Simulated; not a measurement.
Timings for CAlCl2NO: LDA, CCSD(T) and more

CAlCl2NO (SMILES O=C=[N][Al]([Cl])[Cl]) has 6 atoms, and is taken here as neutral and with spin multiplicity 1. A run at the CCSD(T)/def2-TZVPP level (219 basis functions) finished in 60 s, on 4 threads of an Arm Neoverse V2. Every run below took under five minutes.

Neighbour distances: Al–Cl 2.07 Å, Al–N 1.74 Å, C–O 1.16 Å, C–N 1.20 Å. Single points, run with an electronic-structure code. Each run used 4 threads of an Arm Neoverse V2.

Method      Basis                       Energy (hartree)  Correlation energy (hartree)  HOMO–LUMO gap (eV)  Dipole (D)  Wall time  Notes
LDA         def2-TZVPP (219 functions)  −1325.90129       –                             5.46                –           0.80 s
revPBE-D4   def2-TZVPP (219 functions)  −1330.97134       –                             5.62                –           1.3 s
B97M-V      def2-TZVPP (219 functions)  −1330.90546       –                             6.15                –           4.5 s
r²SCAN-D4   def2-TZVPP (219 functions)  −1331.06251       –                             6.22                0.72        3.1 s      also forces
HSE06-D4    def2-TZVPP (219 functions)  −1330.60054       –                             7.00                –           2.4 s
PBE0-D4     def2-TZVPP (219 functions)  −1330.62955       –                             7.77                –           1.9 s
r²SCANh-D4  def2-TZVPP (219 functions)  −1331.04575       –                             7.02                –           3.7 s
PBE-QIDH    def2-TZVPP (219 functions)  −1330.34430       –                             –                   –           3.4 s      18 frozen orbitals
MP2         def2-QZVPP (381 functions)  −1329.55164       −1.08319                      –                   –           8.5 s      18 frozen orbitals
RPA@PBE     def2-TZVPP (219 functions)  −1329.91199       −1.55355                      –                   –           2.9 s      18 frozen orbitals
CCSD(T)     def2-TZVPP (219 functions)  −1329.49998       −1.07091                      –                   –           60 s       18 frozen orbitals

On like hardware and at like settings, PBE-QIDH/def2-TZVPP took about 2.6 times as long as revPBE-D4/def2-TZVPP, RPA@PBE/def2-TZVPP about 2.2 times and CCSD(T)/def2-TZVPP about 46 times. No ratio to revPBE-D4/def2-TZVPP is drawn for r²SCAN-D4/def2-TZVPP or MP2/def2-QZVPP, since the runs differ in settings.

The CCSD(T)/def2-TZVPP run was launched with:
    dft run in.yaml --threads 4 --pin off --events-out ev --progress --plain --max-ram 10444MiB

Times are wall-clock times, each measured once on a shared host, where other jobs can slow it. The times of the program are those of a development build of December 2026. Unless noted, its times include a search for a lower state from other starts. The results hold for the settings shown, and need not be converged.
